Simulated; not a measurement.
# How long does CCSD(T) take for C6H6N2Si?

C6H6N2Si (SMILES C#Cc1cnc([SiH3])nc1) has 15 atoms, and is taken here as neutral and with spin multiplicity 1. A run at the CCSD(T)/def2-SVP level (160 basis functions) needed 99 s, on 2 threads of an Arm Neoverse V1.

Neighbour distances include: Si–C 1.90 Å, C–N 1.32 to 1.34 Å, C–C 1.21 to 1.42 Å, Si–H 1.49 Å. Single points, computed with an electronic-structure code. Each one ran with 2 threads of an Arm Neoverse V1.
- MP2 (def2-TZVPP, 374 functions; 13 frozen orbitals): 26 s; energy −630.01320 hartree, correlation energy −1.42515 hartree
- CCSD(T) (def2-SVP, 160 functions; 13 frozen orbitals): 99 s; energy −629.38140 hartree, correlation energy −1.27528 hartree

No cost ratio is given, since the runs differ in settings.

Another geometry was used too. Neighbour distances include: Si–C 1.89 Å, C–N 1.32 to 1.33 Å, C–C 1.20 to 1.41 Å, Si–H 1.46 Å. Single point, computed with an electronic-structure code. Settings: def2-SVP (160 functions); no search from other starts. r²SCAN-D4 took 3.9 s on 2 threads of an Arm Neoverse V1. Result: energy −630.58816 hartree, HOMO–LUMO gap 3.49 eV.

The CCSD(T)/def2-SVP run was launched with `dft run input.yaml --threads 2 --pin off --max-ram 5220MiB --events-out events.jsonl --progress --plain --runs-dir runs`.

Each time is the wall time of a single run on a host shared with other jobs, which makes it rough. The times of the program are those of a development build of December 2026. Unless noted, its times include a search for a lower state from other starts. The results hold for the settings shown, and need not be converged.
